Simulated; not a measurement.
# How long does CCSD(T) take for Ge2H4Cl2?

Ge2H4Cl2 (SMILES [Cl][GeH2][GeH2][Cl]) has 8 atoms, and is taken here as neutral and with spin multiplicity 1. A run at the CCSD(T)/def2-TZVPP level (236 basis functions) took 3.2 min, on 4 threads of an Arm Neoverse V2.

Neighbour distances: Ge–Ge 2.43 Å, Ge–Cl 2.16 Å, Ge–H 1.53 to 1.54 Å. Single points, computed with an electronic-structure code. Each run used 4 threads of an Arm Neoverse V2.

| Method | Basis | Energy (hartree) | Correlation energy (hartree) | HOMO–LUMO gap (eV) | Dipole (D) | Wall time | Notes |
| --- | --- | --- | --- | --- | --- | --- | --- |
| BLYP-D4 | def2-TZVPP (236 functions) | −5077.03787 | – | 5.11 | – | 2.0 s |  |
| revPBE-D4 | def2-TZVPP (236 functions) | −5076.45490 | – | 5.20 | – | 2.0 s |  |
| B97M-V | def2-TZVPP (236 functions) | −5075.91862 | – | 5.77 | – | 9.5 s |  |
| r²SCAN-D4 | def2-TZVPP (236 functions) | −5076.85241 | – | 5.66 | 2.73 | 6.0 s | also forces |
| BHLYP-D4 | def2-TZVPP (236 functions) | −5076.89993 | – | 9.15 | – | 3.9 s |  |
| HSE06-D4 | def2-TZVPP (236 functions) | −5076.09350 | – | 6.40 | – | 4.5 s |  |
| PBE0-D4 | def2-TZVPP (236 functions) | −5076.10850 | – | 7.16 | – | 4.0 s |  |
| PBE-QIDH | def2-TZVPP (236 functions) | −5075.28227 | – | – | – | 6.0 s | 28 frozen orbitals |
| MP2 | def2-QZVPP (438 functions) | −5073.74952 | −1.45529 | – | – | 21 s | 28 frozen orbitals |
| RPA@PBE | def2-TZVPP (236 functions) | −5073.54387 | −1.44083 | – | – | 4.8 s | 28 frozen orbitals |
| CCSD(T) | def2-TZVPP (236 functions) | −5073.15551 | −0.97116 | – | – | 3.2 min | 28 frozen orbitals |

At the same numerical settings on the same kind of machine, PBE-QIDH/def2-TZVPP took about 3.0 times as long as BLYP-D4/def2-TZVPP, RPA@PBE/def2-TZVPP about 2.4 times and CCSD(T)/def2-TZVPP about 96 times. No ratio to BLYP-D4/def2-TZVPP is drawn for r²SCAN-D4/def2-TZVPP or MP2/def2-QZVPP, since the runs differ in settings.

The CCSD(T)/def2-TZVPP run was launched with `dft run in.yaml --threads 4 --pin off --events-out ev --progress --plain --max-ram 10444MiB`.

Times are wall-clock times, each measured once on a host shared with other jobs, which makes it rough. The times of the program are those of a development build of December 2026. Unless noted, its times include a search for a lower state from other starts. Results belong to these settings; their convergence is not shown here.
